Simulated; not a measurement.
The cost of calculations on C2H6FGa

C2H6FGa (SMILES FC[CH2][GaH2]) has 10 atoms, and is taken here as neutral and with spin multiplicity 1. A run at the CCSD(T)/def2-TZVPP level (225 basis functions) needed 1.7 min, on 4 threads of an Arm Neoverse V2. Every run below took under five minutes.

Neighbour distances include: Ga–C 2.01 Å, C–F 1.45 Å, C–C 1.50 Å, Ga–H 1.57 Å. Single points, run with an electronic-structure code. Each run used 4 threads of an Arm Neoverse V2.

Method     Basis                       Energy (hartree)  Correlation energy (hartree)  HOMO–LUMO gap (eV)  Dipole (D)  Wall time  Notes
BLYP-D4    def2-TZVPP (225 functions)  −2104.59654       –                             4.92                –           1.6 s
revPBE-D4  def2-TZVPP (225 functions)  −2104.38983       –                             5.06                –           1.6 s
B97M-V     def2-TZVPP (225 functions)  −2104.17101       –                             5.43                –           8.0 s
r²SCAN-D4  def2-TZVPP (225 functions)  −2104.47010       –                             5.59                2.24        3.8 s      also forces
HSE06-D4   def2-TZVPP (225 functions)  −2104.11654       –                             6.26                –           2.4 s
PBE0-D4    def2-TZVPP (225 functions)  −2104.12687       –                             7.03                –           2.2 s
ωB97X-V    def2-TZVPP (225 functions)  −2104.33990       –                             11.31               –           6.0 s
B2PLYP     def2-TZVPP (225 functions)  −2104.07406       –                             –                   –           3.8 s      12 frozen orbitals
MP2        def2-QZVPP (440 functions)  −2103.14224       −1.12820                      –                   –           16 s       12 frozen orbitals
RPA@PBE    def2-TZVPP (225 functions)  −2103.24407       −1.34347                      –                   –           4.6 s      12 frozen orbitals
CCSD(T)    def2-TZVPP (225 functions)  −2102.85837       −0.89273                      –                   –           1.7 min    12 frozen orbitals

On like hardware and at like settings, B2PLYP/def2-TZVPP took about 2.4 times as long as BLYP-D4/def2-TZVPP, RPA@PBE/def2-TZVPP about 3.0 times and CCSD(T)/def2-TZVPP about 66 times. No ratio to BLYP-D4/def2-TZVPP is drawn for r²SCAN-D4/def2-TZVPP or MP2/def2-QZVPP, since the runs differ in settings.

The CCSD(T)/def2-TZVPP run was launched with:
    dft run in.yaml --threads 4 --pin off --events-out ev --progress --plain --max-ram 10444MiB

Times are wall-clock times, each measured once on a shared host, where other jobs can slow it. The program was a development build of December 2026, and later builds may differ in speed. Unless noted, its times include a search for a lower state from other starts. The results hold for the settings shown, and need not be converged.
